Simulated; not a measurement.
# C2H7AlFIn at 4 levels of theory: results, times and hardware

C2H7AlFIn has 12 atoms, and is taken here as neutral and with spin multiplicity 1. A run at the CCSD(T)/def2-SVP level (121 basis functions) finished in 32 s, on 2 threads of an Intel Xeon at 2.5 GHz (Skylake/Cascade Lake).

Neighbour distances include: In–Al 3.19 Å, In–F 2.22 Å, Al–F 1.83 Å, Al–C 1.97 to 2.07 Å. Single points, run with an electronic-structure code. Settings: core potential. Hardware for each run: 2 threads of an Intel Xeon at 2.5 GHz (Skylake/Cascade Lake).

| Method | Basis | Energy (hartree) | Correlation energy (hartree) | HOMO–LUMO gap (eV) | Dipole (D) | Wall time | Notes |
| --- | --- | --- | --- | --- | --- | --- | --- |
| PBE0 | def2-SVPD (175 functions) | −612.42188 | – | 4.87 | 5.22 | 16 s | also forces |
| MP2 | def2-TZVPP (283 functions) | −611.54830 | −0.98385 | – | – | 21 s | 12 frozen orbitals |
| CCSD(T) | def2-SVP (121 functions) | −610.96594 | −0.70163 | – | – | 32 s | 12 frozen orbitals |

No ratio to PBE0/def2-SVPD is drawn for MP2/def2-TZVPP or CCSD(T)/def2-SVP, since the runs differ in settings.

Another geometry was used too. Neighbour distances include: In–Al 3.04 Å, In–F 2.37 Å, Al–F 1.79 Å, Al–C 2.04 to 2.06 Å. Single point, computed with an electronic-structure code. Settings: def2-SVP (121 functions); no search from other starts; core potential. r²SCAN-D4 took 5.1 s on 2 threads of an Intel Xeon at 2.5 GHz (Skylake/Cascade Lake). Result: energy −612.66439 hartree.

The CCSD(T)/def2-SVP run was launched with `dft run input.yaml --threads 2 --pin off --max-ram 4350MiB --events-out events.jsonl --progress --plain --runs-dir runs`.

Times are wall-clock times, each measured once on a host shared with other jobs, which makes it rough. The program was a development build of December 2026, and later builds may differ in speed. Unless noted, its times include a search for a lower state from other starts. The results hold for the settings shown, and need not be converged.
